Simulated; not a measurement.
# What PBE and r²SCAN cost for Ta3W2

The system is a crystal of composition Ta3W2. A run at the r²SCAN level (5 atoms, 14×14×14 k mesh) needed 1.9 min, on 4 threads of an Arm Neoverse V2.

Cell: 5 atoms, space group Fmmm, edges of 11.658, 11.538 and 2.838 Å, angles of 85.4°, 80.6° and 14°, 17.27 Å³ per atom. Single points with forces, stress, bands on a path, DOS, Bader charges, populations and fields on a grid, computed with an electronic-structure code. Settings: a 14×14×14 k mesh; no spin polarisation. Each run used 4 threads of an Arm Neoverse V2.

| Method | Basis | Gap (eV) | Pressure (GPa) | Largest force (eV/Å) | Wall time |
| --- | --- | --- | --- | --- | --- |
| PBE | PAW, 420 eV | none | 0.0 | 0.002 | 59 s |
| r²SCAN | PAW, 500 eV | none | −3.3 | 0.062 | 1.9 min |

No ratio is drawn from the two times, since the runs differ in settings.

The r²SCAN run was launched with `dft run input.yaml --threads 4 --pin off --max-ram 8192MiB --backend cpu --events-out ev --progress --plain --runs-dir out`.

Each time is the wall time of a single run on a shared host, where other jobs can slow it. The program was a development build of December 2026, and later builds may differ in speed. The results hold for the settings shown, and need not be converged.
